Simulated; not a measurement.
# How long does ωB97 take for C2HCl2FTi?

C2HCl2FTi (SMILES C#[C][Ti]([F])([Cl])[Cl]) has 7 atoms, and is taken here as neutral and with spin multiplicity 3, which need not be its ground state. A run at the ωB97/cc-pVDZ level (126 basis functions) needed 47 s, on 4 threads of an Arm Neoverse V1. Every run below took under a minute.

Neighbour distances include: Ti–Cl 2.17 Å, Ti–F 1.73 Å, Ti–C 2.00 Å, C–C 1.21 Å. Single points, run with an electronic-structure code. Settings: unrestricted. Each run used 4 threads of an Arm Neoverse V1.
- r²SCAN-D3(BJ)-ATM (cc-pVTZ, 240 functions; no search from other starts): 14 s; energy −1946.51795 hartree
- ωB97 (cc-pVDZ, 126 functions): 47 s; energy −1946.55092 hartree

No cost ratio is given, since the runs differ in settings.

The ωB97/cc-pVDZ run was launched with `dft run in.yaml --threads 4 --pin off --events-out ev --progress --plain --max-ram 10444MiB`.

Each time is the wall time of a single run on a host shared with other jobs, which makes it rough. The program was a development build of December 2026, and later builds may differ in speed. Unless noted, its times include a search for a lower state from other starts. Results belong to these settings; their convergence is not shown here.
